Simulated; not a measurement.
# Timings for LiSiHO3: PBE0 and CCSD(T)

LiSiHO3 has 6 atoms, and is taken here as neutral and with spin multiplicity 1. A run at the CCSD(T)/def2-TZVP level (150 basis functions) took 76 s, on 1 thread of an Intel Xeon at 2.5 GHz (Skylake/Cascade Lake). Every run below took under five minutes.

Neighbour distances: Si–O 1.57 to 1.64 Å, Li–Si 2.26 Å, Li–O 1.92 Å, O–H 0.97 Å. Single points, run with an electronic-structure code. Each run used 1 thread of an Intel Xeon at 2.5 GHz (Skylake/Cascade Lake).

| Method | Basis | Energy (hartree) | Correlation energy (hartree) | HOMO–LUMO gap (eV) | Dipole (D) | Wall time | Notes |
| --- | --- | --- | --- | --- | --- | --- | --- |
| PBE0 | def2-TZVPD (189 functions) | −523.21207 | – | 6.69 | 2.66 | 15 s | also forces |
| CCSD(T) | def2-TZVP (150 functions) | −522.74832 | −0.89527 | – | – | 76 s | 8 frozen orbitals |

No ratio is drawn from the two times, since the runs differ in settings.

The CCSD(T)/def2-TZVP run was launched with `dft run input.yaml --threads 1 --pin off --max-ram 2610MiB --events-out events.jsonl --progress --plain --runs-dir runs`.

Times are wall-clock times, each measured once on a shared host, where other jobs can slow it. The program was a development build of December 2026, and later builds may differ in speed. Unless noted, its times include a search for a lower state from other starts. Results belong to these settings; their convergence is not shown here.
